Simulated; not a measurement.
B2Cl2F4: results and run times by method

B2Cl2F4 has 8 atoms, and is taken here with a charge of +1 and with spin multiplicity 2. A run at the PBE0/def2-SVPD level (186 basis functions) needed 30 s, on 2 threads of an Arm Neoverse V2. Every run below took under a minute.

Neighbour distances: B–Cl 1.99 Å, B–F 1.32 Å. Single point, computed with an electronic-structure code. Settings: def2-SVPD (186 functions); unrestricted. PBE0 took 30 s on 2 threads of an Arm Neoverse V2. Result: energy −1367.97164 hartree.

Another geometry was used too. Neighbour distances: B–Cl 1.98 Å, B–F 1.32 Å. Single point, computed with an electronic-structure code. Settings: def2-SVP (120 functions); unrestricted. LDA took 4.3 s on 4 threads of an Arm Neoverse V2. Result: energy −1362.68141 hartree.

The PBE0/def2-SVPD run was launched with:
    dft run input.yaml --threads 2 --pin off --max-ram 5220MiB --events-out events.jsonl --progress --plain --runs-dir runs

Times are wall-clock times, each measured once on a shared host, where other jobs can slow it. The program was a development build of December 2026, and later builds may differ in speed. Unless noted, its times include a search for a lower state from other starts. Results belong to these settings; their convergence is not shown here.
